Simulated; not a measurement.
How long does CCSD(T) take for C2H3NSi?

C2H3NSi has 7 atoms, and is taken here as neutral and with spin multiplicity 1. A run at the CCSD(T)/def2-TZVPP level (177 basis functions) took 35 s, on 2 threads of an Arm Neoverse V2.

Neighbour distances include: Si–N 1.59 Å, Si–C 1.74 Å, C–C 1.31 Å, N–H 1.01 Å. Single points, run with an electronic-structure code. Settings: def2-TZVPP (177 functions). Each one ran with 2 threads of an Arm Neoverse V2.

Method     Energy (hartree)  Correlation energy (hartree)  HOMO–LUMO gap (eV)  Wall time  Notes
PBE-D4     −421.89049        –                             –                   1.6 s
r²SCAN-D4  −422.09109        –                             –                   3.6 s
B3LYP-D4   −422.22427        –                             –                   2.3 s
PBE0-D4    −421.90746        –                             3.85                2.3 s
ωB97M-V    −422.11505        –                             –                   7.0 s
CCSD(T)    −421.46609        −0.69674                      –                   35 s       8 frozen orbitals

At the same numerical settings on the same kind of machine, r²SCAN-D4 took about 2.2 times as long as PBE-D4, ωB97M-V about 4.2 times and CCSD(T) about 21 times.

The CCSD(T) run was launched with:
    dft run in.yaml --threads 2 --pin off --events-out ev --progress --plain --max-ram 4352MiB

Each time is the wall time of a single run on a host shared with other jobs, which makes it rough. The program was a development build of December 2026, and later builds may differ in speed. Unless noted, its times include a search for a lower state from other starts. Results belong to these settings; their convergence is not shown here.
